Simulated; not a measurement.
# The cost of calculations on CH4SeSi2

CH4SeSi2 (SMILES C=[SiH][SiH]=[Se]) has 8 atoms, and is taken here as neutral and with spin multiplicity 1. A run at the r²SCAN-D4/def2-SVP level (102 basis functions) finished in 2.5 s, on 1 thread of an Intel Xeon Platinum 8375C (Ice Lake).

Neighbour distances include: Si–Se 2.12 Å, Si–Si 2.30 Å, Si–C 1.76 Å, Si–H 1.47 Å. Single points, computed with an electronic-structure code. Each one ran with 1 thread of an Intel Xeon Platinum 8375C (Ice Lake).

| Method | Basis | Energy (hartree) | Wall time | Notes |
| --- | --- | --- | --- | --- |
| r²SCAN-D4 | def2-SVP (102 functions) | −3020.42625 | 2.5 s | no search from other starts |
| HF | STO-3G (45 functions) | −2984.38871 | 0.55 s |  |

No cost ratio is given, since the runs differ in settings.

The r²SCAN-D4/def2-SVP run was launched with `dft run input.yaml --threads 1 --pin off --max-ram 2610MiB --events-out events.jsonl --progress --plain --runs-dir runs`.

Each time is the wall time of a single run on a host shared with other jobs, which makes it rough. The times of the program are those of a development build of December 2026. Unless noted, its times include a search for a lower state from other starts. The results hold for the settings shown, and need not be converged.
